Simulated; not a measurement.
# The cost of calculations on Au

The system is a periodic cell of composition Au. A run at the r²SCAN level (32 atoms, 6×6×6 k mesh) took 36 s, on 8 threads of an Intel Xeon 6975P-C (Granite Rapids). Every run below took under a minute.

Cell: 32 atoms, space group Fm-3m, edges of 8.315 Å, angles of 90°, 17.97 Å³ per atom. Single point with forces and stress, run with an electronic-structure code. Settings: plane waves to 420 eV with PAW; a 6×6×6 k mesh; no spin polarisation. PBE took 22 s on 8 threads of an Intel Xeon Platinum 8488C (Sapphire Rapids). Result: no gap, pressure 0.0 GPa.

Another cell: 32 atoms, space group Fm-3m, edges of 8.248 Å, angles of 90°, 17.53 Å³ per atom. Single point with forces and stress, computed with an electronic-structure code. Settings: plane waves to 500 eV with PAW (an earlier set); a 6×6×6 k mesh; no spin polarisation. r²SCAN took 36 s on 8 threads of an Intel Xeon 6975P-C (Granite Rapids). Result: no gap, pressure 0.1 GPa.

The r²SCAN run was launched with `dft run input.yaml --threads 8 --pin off --max-ram 16384MiB --backend cpu --events-out ev --progress --plain --runs-dir out`.

Each time is the wall time of a single run on a shared host, where other jobs can slow it. The times of the program are those of a development build of December 2026. Results belong to these settings; their convergence is not shown here.
